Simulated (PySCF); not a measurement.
C5H7N2: results and run times by method

C5H7N2 (SMILES [NH3+]c1ccccn1) has 14 atoms, and is taken here with a charge of +1 and with spin multiplicity 1. A run at the HSE06/def2-TZVP level (259 basis functions) finished in 32 s in PySCF, on 1 thread of an Arm Neoverse V2. Every run below took under a minute.

Neighbour distances: C–N 1.31 to 1.48 Å, C–C 1.39 to 1.40 Å, N–H 1.03 Å, C–H 1.09 Å. Single points, computed with PySCF 2.14.0 (with in-house routines). Settings: def2-TZVP (259 functions); density fitting. Each run used 1 thread of an Arm Neoverse V2.

Method         Energy (hartree)  HOMO–LUMO gap (eV)  Wall time
LDA            −301.44808        4.60                25 s
r²SCAN-D3(BJ)  −303.94022        5.21                41 s
HSE06          −303.77891        6.13                32 s
PBE0-D3(BJ)    −303.76386        6.91                14 s

No ratio to LDA is drawn for r²SCAN-D3(BJ), HSE06 or PBE0-D3(BJ), because of different settings or possibly different loads on the hosts.

Each time is the wall time of a single run on a shared host, where other jobs can slow it. Results belong to these settings; their convergence is not shown here.
